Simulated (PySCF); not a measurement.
# The cost of calculations on PHF5

PHF5 (SMILES [H][P-](F)(F)(F)(F)F) has 7 atoms, and is taken here with a charge of −1 and with spin multiplicity 1. An NMR calculation at the PBE0/pcSseg-1 level (114 basis functions) finished in 6.7 s in PySCF, on 1 thread of an Arm Neoverse V2.

Neighbour distances: P–F 1.64 to 1.65 Å, P–H 1.42 Å. NMR calculations, run with PySCF 2.14.0 (with in-house routines). Settings: density fitting. Each run used 1 thread of an Arm Neoverse V2.

| Method | Basis | Mean H shielding (ppm) | HOMO–LUMO gap (eV) | Wall time | Notes |
| --- | --- | --- | --- | --- | --- |
| PBE | pcSseg-2 (237 functions) | 24.65 | 7.74 | 25 s |  |
| PBE0 | pcSseg-1 (114 functions) | 25.30 | 11.23 | 6.7 s | continuum solvent, water |

No cost ratio is given, since the runs differ in settings.

Each time is the wall time of a single run on a host shared with other jobs, which makes it rough. Results belong to these settings; their convergence is not shown here.
